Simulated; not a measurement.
# How long does CCSD(T) take for Cu2H4?

Cu2H4 has 6 atoms, and is taken here as neutral and with spin multiplicity 1. A run at the CCSD(T)/def2-TZVPP level (184 basis functions) finished in 35 s, on 4 threads of an Intel Xeon Platinum 8259CL (Cascade Lake), building on an earlier run. Every run below took under a minute.

Neighbour distances: Cu–Cu 2.33 Å, Cu–H 1.50 to 1.66 Å. Single points, run with an electronic-structure code. Settings: no search from other starts. Each run used 4 threads of an Intel Xeon Platinum 8259CL (Cascade Lake).

| Method | Basis | Energy (hartree) | Correlation energy (hartree) | HOMO–LUMO gap (eV) | Wall time | Notes |
| --- | --- | --- | --- | --- | --- | --- |
| PBE-D4 | def2-TZVP (114 functions) | −3282.93312 | – | 2.80 | 1.3 s | started from an earlier run |
| revPBE-D4 | def2-TZVP (114 functions) | −3283.23593 | – | 2.79 | 1.4 s | started from an earlier run |
| r²SCAN-D4 | def2-TZVP (114 functions) | −3283.39553 | – | 3.07 | 2.5 s | started from an earlier run |
| HF | 6-31G (62 functions) | −3279.46886 | – | 8.90 | 0.65 s |  |
| LC-ωPBE | def2-TZVP (114 functions) | −3283.00243 | – | 9.24 | 1.9 s | started from an earlier run |
| r²SCAN0-D4 | def2-TZVP (114 functions) | −3283.27584 | – | 4.82 | 3.5 s | started from an earlier run |
| ωB97X-V | def2-TZVP (114 functions) | −3283.08486 | – | 8.80 | 5.5 s | started from an earlier run |
| PBE-QIDH | def2-TZVP (114 functions) | −3282.34152 | – | – | 3.1 s | 18 frozen orbitals; started from an earlier run |
| MP2 | def2-TZVP (114 functions) | −3281.06639 | −0.96316 | – | 1.6 s | 18 frozen orbitals; started from an earlier run |
| RPA@PBE | def2-TZVP (114 functions) | −3281.23162 | −1.22615 | – | 2.4 s | 18 frozen orbitals; started from an earlier run |
| CCSD(T) | def2-TZVPD (132 functions) | −3280.99544 | −0.89052 | – | 12 s | 18 frozen orbitals; started from an earlier run |
| CCSD(T) | def2-TZVPP (184 functions) | −3281.15897 | −1.05108 | – | 35 s | 18 frozen orbitals; started from an earlier run |

No ratio to PBE-D4/def2-TZVP is drawn for the higher levels, because of different settings or a start from an earlier run.

The CCSD(T)/def2-TZVPP run was launched with `dft run in.yaml --threads 4 --pin off --events-out ev --progress --plain --max-ram 3916MiB`.

Each time is the wall time of a single run on a host shared with other jobs, which makes it rough. The times of the program are those of a development build of December 2026. Results belong to these settings; their convergence is not shown here.
